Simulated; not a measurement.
How long does CCSD(T) take for MgSi2?

MgSi2 has 3 atoms, and is taken here as neutral and with spin multiplicity 3, which need not be its ground state. A run at the CCSD(T)/def2-TZVPP level (116 basis functions) finished in 8.5 s, on 2 threads of an Arm Neoverse V2, building on an earlier run. Every run below took under a minute.

Neighbour distances: Si–Si 2.11 Å, Mg–Si 2.76 Å. Single points, run with an electronic-structure code. Settings: unrestricted; no search from other starts; started from an earlier run. Each one ran with 2 threads of an Arm Neoverse V2.

Method     Basis                       Energy (hartree)  Correlation energy (hartree)  Wall time  Notes
PBE-D4     def2-TZVP (106 functions)   −778.57028        –                             1.7 s
r²SCAN-D4  def2-TZVP (106 functions)   −778.89691        –                             4.2 s
B3LYP-D4   def2-TZVP (106 functions)   −779.03361        –                             4.1 s
HSE06-D4   def2-TZVP (106 functions)   −778.61367        –                             4.6 s
ωB97M-V    def2-TZVP (106 functions)   −778.91734        –                             18 s
MP2        def2-TZVP (106 functions)   −777.75211        −0.36215                      1.2 s      11 frozen orbitals
RPA@PBE    def2-TZVP (106 functions)   −778.00672        −0.65121                      2.2 s      11 frozen orbitals
CCSD(T)    def2-TZVPP (116 functions)  −777.81814        −0.42810                      8.5 s      11 frozen orbitals

No ratio to PBE-D4/def2-TZVP is drawn for the higher levels, because of different settings or a start from an earlier run. ⟨S²⟩ of the unrestricted determinant reaches 2.54, against 2.00 for a pure spin state. The T1 diagnostic reaches 0.067, so coupled cluster is less dependable here than usual.

The CCSD(T)/def2-TZVPP run was launched with:
    dft run in.yaml --threads 2 --pin off --events-out ev --progress --plain --max-ram 4352MiB

Times are wall-clock times, each measured once on a host shared with other jobs, which makes it rough. The times of the program are those of a development build of December 2026. Results belong to these settings; their convergence is not shown here.
